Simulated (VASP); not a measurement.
# How long does r²SCAN take for KPH2O4?

The system is a periodic cell of composition KPH2O4. A run at the r²SCAN level (32 atoms, 3×3×3 k mesh) finished in 38 min in VASP, with 1 MPI rank on an Intel Xeon 6975P-C (Granite Rapids).

Cell: 32 atoms, space group P2_12_12_1, edges of 7.328, 7.697 and 7.740 Å, angles of 90°, 13.64 Å³ per atom. Single points with forces, stress and field gradients, run with VASP 6.6.1. Settings: a 3×3×3 k mesh; no spin polarisation.

| Method | Basis | Gap (eV) | Pressure (GPa) | Largest force (eV/Å) | Wall time | Hardware | Notes |
| --- | --- | --- | --- | --- | --- | --- | --- |
| PBE | PAW (H, K_sv, O, P), 520 eV | 4.93 | 0.0 | 0.177 | 6.3 min | 1 × NVIDIA H100 + 1 MPI rank, AMD EPYC 7R13 (Zen 3) | symmetry off |
| r²SCAN | PAW (H_h, K_sv, O_h, P), 910 eV | 5.50 | −4.3 | 1.037 | 38 min | 1 MPI rank, Intel Xeon 6975P-C (Granite Rapids) |  |

No ratio is drawn from the two times, since the runs differ in hardware and settings. The time of r²SCAN includes a first step with PBE, which took 12 min. A busy host probably lengthened the run of PBE.

Each step of the r²SCAN run was launched with `mpirun -np 1 vasp_std > vasp.out`.

Each time is the wall time of a single run on a host shared with other jobs, which makes it rough. Other jobs may have used the GPU too. Gaps are read on the k mesh, which can miss the band edges. The results hold for the settings shown, and need not be converged.
